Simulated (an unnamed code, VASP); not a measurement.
# How long does HSE06 take for Al6As6?

The system is a slab of composition Al6As6. A run at the HSE06 level (12 atoms, 4×3×1 k mesh) took 17 min in VASP, with 1 MPI rank on an Intel Xeon.

Cell: 12 atoms, edges of 4.012, 5.674 and 23.030 Å, angles of 90°. Single points with forces and stress, run with VASP 6.6.1. Settings: no spin polarisation.
- PBEsol (plane waves to 400 eV with PAW (Al, As); 6×4×1 mesh): 5.5 min with 1 MPI rank on an Intel Xeon (Emerald Rapids); gap 0.93 eV, largest force 0.036 eV/Å
- r²SCAN (plane waves to 440 eV with PAW (Al, As); 4×3×1 mesh; also fields on a grid): 11 min with 1 MPI rank on an Intel Xeon (Emerald Rapids); gap 1.32 eV, largest force 0.183 eV/Å
- HSE06 (plane waves to 400 eV with PAW (Al, As); 4×3×1 mesh; PRECFOCK = Fast): 17 min with 1 MPI rank on an Intel Xeon; gap 1.63 eV, largest force 0.149 eV/Å

No ratio to PBEsol is drawn for r²SCAN or HSE06, since the runs differ in hardware or settings. The times of r²SCAN and HSE06 include a first step with PBE, which took 3.8 min and 2.3 min.

The cell is the same as above. Single points with forces, populations and analysis of states, computed with the unnamed code. Settings: a 4×3×1 k mesh; no spin polarisation. Each run used one NVIDIA H100 GPU and 2 threads of an AMD EPYC 7R13 (Zen 3).
- r²SCAN (plane waves to 500 eV with PAW): gap 1.33 eV, largest force 0.192 eV/Å
- HSE06 (plane waves to 420 eV with PAW): gap 1.63 eV, largest force 0.129 eV/Å

Another structure of this composition, at the start: 12 atoms, edges of 4.014, 5.677 and 24.035 Å, angles of 90°. Relaxation of the atoms, computed with the unnamed code. Settings: plane waves to 500 eV with PAW (an earlier set); an 8×6×1 k mesh; no spin polarisation. r²SCAN result: gap 1.41 eV.

Each step of the HSE06 (VASP) run was launched with `mpirun -np 1 vasp_std > vasp.out`.

Times are wall-clock times, each measured once on a shared host, where other jobs can slow it. The unnamed code was a development build of December 2026. Gaps lie between the cell's highest filled and lowest empty level on the k mesh. Results belong to these settings; their convergence is not shown here.
